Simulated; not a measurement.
Timings for C6H10Zr: PBE, PBE0 and more

C6H10Zr has 17 atoms, and is taken here with a charge of +1 and with spin multiplicity 2. A run at the PBE0-D4/def2-TZVP level (286 basis functions) took 4.2 s, on one NVIDIA H100 GPU and 2 threads of an AMD EPYC 7R13 (Zen 3). Every run below took under ten seconds.

Neighbour distances: Zr–C 2.47 to 2.49 Å, C–C 1.42 to 1.50 Å, Zr–H 1.87 to 1.88 Å, C–H 1.10 to 1.11 Å. Single points, run with an electronic-structure code. Settings: def2-TZVP (286 functions); unrestricted; no search from other starts; core potential. Each one ran with one NVIDIA H100 GPU and 2 threads of an AMD EPYC 7R13 (Zen 3).

Method   Energy (hartree)  Wall time  Notes
PBE-D4   −281.14698        2.6 s      started from an earlier run
LC-ωPBE  −281.27659        3.9 s      started from an earlier run
PBE0-D4  −281.14454        4.2 s

No ratio to PBE-D4 is drawn for LC-ωPBE or PBE0-D4, because of different settings or a start from an earlier run.

The PBE0-D4 run was launched with:
    dft run in.yaml --threads 2 --pin off --events-out ev --progress --plain --max-ram 20480MiB --backend cuda --devices 0, --max-vram 18GiB

Times are wall-clock times, each measured once on a shared host, where other jobs can slow it. Other jobs may have used the GPU too. The program was a development build of December 2026, and later builds may differ in speed. The results hold for the settings shown, and need not be converged.
